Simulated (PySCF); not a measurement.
# C2H6FOY at 2 levels of theory: results, times and hardware

C2H6FOY (SMILES C[O][Y]([CH3])[F]) has 11 atoms, and is taken here as neutral and with spin multiplicity 1. A run at the PBE0/def2-SVPD level (168 basis functions) needed 4.0 min in PySCF, on 1 thread of an Intel Xeon at 2.5 GHz (Skylake/Cascade Lake). Every run below took under five minutes.

Neighbour distances include: Y–F 2.01 Å, Y–O 2.01 Å, Y–C 2.37 Å, C–O 1.39 Å. Single points with forces, run with PySCF 2.14.0. Settings: core potential. Hardware for each run: 1 thread of an Intel Xeon at 2.5 GHz (Skylake/Cascade Lake).
- HF (def2-SVP, 117 functions): 46 s; energy −291.34897 hartree, HOMO–LUMO gap 9.68 eV, dipole 3.28 D
- PBE0 (def2-SVP, 117 functions): 2.5 min; energy −292.85664 hartree, HOMO–LUMO gap 4.65 eV, dipole 2.94 D
- PBE0 (def2-SVPD, 168 functions): 4.0 min; energy −292.87463 hartree, HOMO–LUMO gap 4.74 eV, dipole 3.00 D

With matching settings and hardware, PBE0/def2-SVP took about 3.3 times as long as HF/def2-SVP. No ratio to HF/def2-SVP is drawn for PBE0/def2-SVPD, since the runs differ in settings.

The PBE0/def2-SVPD run was launched with `OMP_NUM_THREADS=1 python calc.py`.

Times are wall-clock times, each measured once on a host shared with other jobs, which makes it rough. The results hold for the settings shown, and need not be converged.
